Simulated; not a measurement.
# Timings for C2H5LiSi: PBE and PBE0

C2H5LiSi has 9 atoms, and is taken here as neutral and with spin multiplicity 1. A geometry optimisation at the PBE0-D4/def2-TZVP level (143 basis functions) took 1.9 min, on 2 threads of an Arm Neoverse V1. Every run below took under five minutes.

Neighbour distances at the start include: Si–C 1.79 to 2.16 Å, C–C 1.37 Å, Li–C 2.06 Å, C–H 1.10 to 1.16 Å. Geometry optimisation, computed with an electronic-structure code. Settings: def2-TZVP (143 functions). PBE0-D4 took 1.9 min on 2 threads of an Arm Neoverse V1. Result: energy −375.83615 hartree, dipole 8.50 D.

Neighbour distances at the start include: Si–C 1.86 to 2.15 Å, C–C 1.35 Å, Li–C 1.86 Å, C–H 1.09 to 1.12 Å. Geometry optimisation, run with an electronic-structure code. Settings: def2-SVP (80 functions). PBE-D4 took 33 s on 2 threads of an Arm Neoverse V1. Result: energy −375.60427 hartree, dipole 4.18 D.

The PBE0-D4/def2-TZVP run was launched with `dft run in.yaml --threads 2 --pin off --events-out ev --progress --plain --max-ram 4352MiB`.

Times are wall-clock times, each measured once on a host shared with other jobs, which makes it rough. The times of the program are those of a development build of December 2026. Unless noted, its times include a search for a lower state from other starts. The results hold for the settings shown, and need not be converged.
